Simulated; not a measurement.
# ZnIn31HO48 at 2 levels of theory: results, times and hardware

The system is a supercell of composition ZnIn31HO48 with a charge of −1 per cell. A run at the r²SCAN level (81 atoms, 1×1×1 shifted k mesh) took 6.7 s, on one NVIDIA GB200 GPU and 8 threads of an Arm Neoverse V2. Every run below took under a minute.

Starting cell: 81 atoms, edges of 10.161 Å, angles of 90°, 12.95 Å³ per atom. Relaxation of the atoms, computed with an electronic-structure code. Further output: populations. Settings: plane waves to 420 eV with PAW; a 1×1×1 shifted k mesh; spin-polarised; symmetry off. PBEsol took 11 s on one NVIDIA GB200 GPU and 8 threads of an Arm Neoverse V2. Result: no gap.

Cell: 81 atoms, edges of 10.161 Å, angles of 90°, 12.95 Å³ per atom. Its atoms' positions may differ from those above. Single point with forces, populations and analysis of states, computed with an electronic-structure code. Settings: plane waves to 500 eV with PAW; a 1×1×1 shifted k mesh; spin-polarised; symmetry off. r²SCAN took 6.7 s on one NVIDIA GB200 GPU and 8 threads of an Arm Neoverse V2. Result: no gap, largest force 0.572 eV/Å.

The forces show that the atoms are well away from equilibrium.

The r²SCAN run was launched with `dft run in.yaml --threads 8 --pin off --max-ram 118750MiB --runs-dir r --events-out ev --progress --plain --backend cuda --devices 0, --max-vram 170GiB`.

Times are wall-clock times, each measured once on a host shared with other jobs, which makes it rough. Other jobs may have used the GPU too. The program was a development build of December 2026, and later builds may differ in speed. With spin, its times can include a search for a lower state. The 1×1×1 mesh is coarse, and a denser one would cost more. Some runs may not have reached the lowest state. The results hold for the settings shown, and need not be converged.
